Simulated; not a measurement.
Al4As3N at 3 levels of theory: results, times and hardware

The system is a crystal of composition Al4As3N. A run at the HSE06 level (8 atoms, 4×4×4 k mesh) took 3.1 min, on 4 threads of an Arm Neoverse V2.

Cell: 8 atoms, space group R3m, edges of 12.658 Å, angles of 17.3°, 19.51 Å³ per atom. Single points with forces, stress and bands on a path, run with an electronic-structure code. Settings: no spin polarisation. Hardware for each run: 4 threads of an Arm Neoverse V2.

Method  Basis        k mesh  Gap (eV)  Pressure (GPa)  Largest force (eV/Å)  Wall time  Notes
PBE     PAW, 420 eV  8×8×8   none      2.3             0.213                 21 s       also fields on a grid
r²SCAN  PAW, 500 eV  8×8×8   0.09      0.0             0.001                 27 s       also fields on a grid
HSE06   PAW, 420 eV  4×4×4   0.37      0.2             0.061                 3.1 min

No ratio to PBE is drawn for r²SCAN or HSE06, since the runs differ in settings.

Starting cell: 8 atoms, space group R3m, edges of 12.768 Å, angles of 17.3°, 20.02 Å³ per atom. Relaxation of cell and atoms, run with an electronic-structure code. Further output: fields on a grid. Settings: plane waves to 500 eV with PAW; an 8×8×8 k mesh; no spin polarisation. r²SCAN took 2.4 min on 4 threads of an Arm Neoverse V2. Result: relaxed volume 19.51 Å³/atom, gap 0.09 eV.

The HSE06 run was launched with:
    dft run input.yaml --threads 4 --pin off --max-ram 6451MiB --backend cpu --events-out ev --progress --plain --runs-dir out

Each time is the wall time of a single run on a shared host, where other jobs can slow it. The program was a development build of December 2026, and later builds may differ in speed. Gaps are read on the k mesh, which can miss the band edges. Results belong to these settings; their convergence is not shown here.
